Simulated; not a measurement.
# The cost of calculations on Hf30BiO64

The system is a supercell of composition Hf30BiO64 with a charge of +1 per cell. A run at the HSE06 level (95 atoms, 1×1×1 shifted k mesh) finished in 1.7 min, on one NVIDIA GB200 GPU and 8 threads of an Arm Neoverse V2. Every run below took under five minutes.

Cell: 95 atoms, edges of 10.457, 10.035 and 10.083 Å, angles of 90°, 11.14 Å³ per atom. Single point with forces, populations and analysis of states, computed with an electronic-structure code. Settings: plane waves to 420 eV with PAW; a 1×1×1 shifted k mesh; spin-polarised; symmetry off; total moment held. HSE06 took 1.7 min on one NVIDIA GB200 GPU and 8 threads of an Arm Neoverse V2. Result: gap 0.98 eV, largest force 1.330 eV/Å, net moment 2.00 μB.

At one k point in this cell, the results of HSE06 may be off. The forces show that the atoms are well away from equilibrium.

Starting cell: 95 atoms, edges of 10.457, 10.035 and 10.083 Å, angles of 90°, 11.14 Å³ per atom. Its atoms' positions may differ from those above. Relaxation of the atoms, run with an electronic-structure code. Further output: populations. Settings: plane waves to 420 eV with PAW; a 1×1×1 shifted k mesh; no spin polarisation; symmetry off. PBEsol took 26 s on one NVIDIA GB200 GPU and 8 threads of an Arm Neoverse V2. Result: gap 0.05 eV.

The HSE06 run was launched with `dft run in.yaml --threads 8 --pin off --max-ram 118750MiB --runs-dir r --events-out ev --progress --plain --backend cuda --devices 0, --max-vram 170GiB`.

Each time is the wall time of a single run on a host shared with other jobs, which makes it rough. Other jobs may have used the GPU too. The times of the program are those of a development build of December 2026. With spin, its times can include a search for a lower state. Gaps lie between the cell's highest filled and lowest empty level on the k mesh. Some runs may not have reached the lowest state. The results hold for the settings shown, and need not be converged.
